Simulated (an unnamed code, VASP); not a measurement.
# How long does HSE06 take for AmC?

The system is a crystal of composition AmC. A run at the HSE06 level (2 atoms, 8×8×8 k mesh) took 2.3 min in the unnamed code, on 2 threads of an Arm Neoverse V2, building on an earlier run.

Cell: 2 atoms, space group P-6m2, edges of 3.493, 3.493 and 3.170 Å, angles of 90°, 90° and 120°, 16.75 Å³ per atom. Single points with forces, stress and populations, computed with the unnamed code. Settings: plane waves to 420 eV with PAW. Each one ran with 2 threads of an Arm Neoverse V2.

| Method | k mesh | Gap (eV) | Pressure (GPa) | Net moment (μB) | Wall time | Notes |
| --- | --- | --- | --- | --- | --- | --- |
| PBE+U | 10×10×10 | none | −12.1 | – | 11 s | U = 2 eV on Am; no spin polarisation |
| HSE06 | 8×8×8 | none | −1.2 | 5.05 | 2.3 min | spin-polarised; started from an earlier run; also fields on a grid |

No cost ratio is given, since the runs differ in settings.

Another cell: 2 atoms, space group P-6m2, edges of 3.440, 3.440 and 3.136 Å, angles of 90°, 90° and 120°, 16.07 Å³ per atom. Single point with forces, stress and populations, computed with VASP 6.6.1. Settings: plane waves to 800 eV with PAW (Am, C); a 12×12×12 k mesh; spin-polarised; r²SCAN. Result: no gap, pressure −0.9 GPa, net moment 5.10 μB.

The HSE06 run was launched with `dft run input.yaml --threads 2 --pin off --max-ram 3072MiB --backend cpu --events-out ev --progress --plain --runs-dir out`.

Times are wall-clock times, each measured once on a host shared with other jobs, which makes it rough. The unnamed code was a development build of December 2026, and later builds may differ in speed. With spin, its times can include a search for a lower state. Some runs may not have reached the lowest state. The results hold for the settings shown, and need not be converged.
